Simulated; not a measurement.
The cost of calculations on Li4

Li4 has 4 atoms, and is taken here with a charge of +1 and with spin multiplicity 2. A run at the CCSD(T)/def2-TZVPP level (76 basis functions) finished in 1.5 s, on 4 threads of an Arm Neoverse V1, building on an earlier run. Every run below took under ten seconds.

Neighbour distances: Li–Li 2.77 to 3.15 Å. Single points, computed with an electronic-structure code. Settings: unrestricted; no search from other starts; started from an earlier run. Hardware for each run: 4 threads of an Arm Neoverse V1.

Method     Basis                      Energy (hartree)  Correlation energy (hartree)  Wall time  Notes
PBE        def2-TZVP (56 functions)   −29.77310         –                             0.50 s
B97M-V     def2-TZVP (56 functions)   −29.95753         –                             1.6 s
r²SCAN     def2-TZVP (56 functions)   −29.84474         –                             1.1 s
HF         def2-TZVP (56 functions)   −29.62098         –                             0.15 s
BHLYP      def2-TZVP (56 functions)   −29.85860         –                             0.45 s
CAM-B3LYP  def2-TZVP (56 functions)   −29.80761         –                             0.55 s
r²SCANh    def2-TZVP (56 functions)   −29.84424         –                             1.1 s
MP2        def2-TZVP (56 functions)   −29.75892         −0.13794                      0.15 s     no frozen orbitals
RPA@PBE    def2-TZVP (56 functions)   −29.93749         −0.32702                      0.60 s     no frozen orbitals
CCSD(T)    def2-TZVPP (76 functions)  −29.80102         −0.17751                      1.5 s      no frozen orbitals

No ratio to PBE/def2-TZVP is drawn for the higher levels, because of different settings or a start from an earlier run.

The CCSD(T)/def2-TZVPP run was launched with:
    dft run in.yaml --threads 4 --pin off --events-out ev --progress --plain --max-ram 3916MiB

Times are wall-clock times, each measured once on a shared host, where other jobs can slow it. The times of the program are those of a development build of December 2026. The results hold for the settings shown, and need not be converged.
